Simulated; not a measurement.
# IrRh5: results and run times by method

The system is a crystal of composition IrRh5. A run at the r²SCAN level (6 atoms, 18×18×4 k mesh) took 50 s, on 4 threads of an Intel Xeon 6975P-C (Granite Rapids). Every run below took under a minute.

Cell: 6 atoms, space group P-6m2, edges of 2.728, 2.728 and 13.191 Å, angles of 90°, 90° and 120°, 14.17 Å³ per atom. Single points with forces and stress, computed with an electronic-structure code. Settings: no spin polarisation. Hardware for each run: 4 threads of an Intel Xeon 6975P-C (Granite Rapids).

| Method | Basis | k mesh | Gap (eV) | Pressure (GPa) | Largest force (eV/Å) | Wall time | Notes |
| --- | --- | --- | --- | --- | --- | --- | --- |
| PBE | PAW, 420 eV | 6×6×2 | none | 0.4 | 0.048 | 0.90 s |  |
| r²SCAN | PAW, 500 eV | 18×18×4 | none | −6.5 | 0.035 | 50 s | also bands on a path, DOS, Bader charges, populations and fields on a grid |

No cost ratio is given, since the runs differ in settings.

The r²SCAN run was launched with `dft run input.yaml --threads 4 --pin off --max-ram 8192MiB --backend cpu --events-out ev --progress --plain --runs-dir out`.

Times are wall-clock times, each measured once on a host shared with other jobs, which makes it rough. The program was a development build of December 2026, and later builds may differ in speed. The results hold for the settings shown, and need not be converged.
